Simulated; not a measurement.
# The cost of calculations on CuSi96C95

The system is a supercell of composition CuSi96C95 with a charge of −1 per cell. A run at the HSE06 level (192 atoms, 1×1×1 shifted k mesh) needed 2.2 min, on one NVIDIA GB300 GPU and 8 threads of an Arm Neoverse V2. Every run below took under five minutes.

Cell: 192 atoms, edges of 12.312, 15.994 and 10.076 Å, angles of 90°, 10.33 Å³ per atom. Single point with forces, populations and analysis of states, run with an electronic-structure code. Settings: plane waves to 420 eV with PAW; a 1×1×1 shifted k mesh; no spin polarisation; symmetry off. HSE06 took 2.2 min on one NVIDIA GB300 GPU and 8 threads of an Arm Neoverse V2. Result: gap 1.20 eV, largest force 0.238 eV/Å.

Starting cell: 192 atoms, edges of 12.312, 15.994 and 10.076 Å, angles of 90°, 10.33 Å³ per atom. Its atoms' positions may differ from those above. Relaxation of the atoms, computed with an electronic-structure code. Further output: populations. Settings: plane waves to 420 eV with PAW; a 1×1×1 shifted k mesh; no spin polarisation; symmetry off. PBEsol took 31 s on one NVIDIA GB300 GPU and 8 threads of an Arm Neoverse V2. Result: gap 0.54 eV.

The HSE06 run was launched with `dft run in.yaml --threads 8 --pin off --max-ram 118750MiB --runs-dir r --events-out ev --progress --plain --backend cuda --devices 0,`.

Times are wall-clock times, each measured once on a host shared with other jobs, which makes it rough. Other jobs may have used the GPU too. The times of the program are those of a development build of December 2026. Gaps lie between the cell's highest filled and lowest empty level on the k mesh. The results hold for the settings shown, and need not be converged.
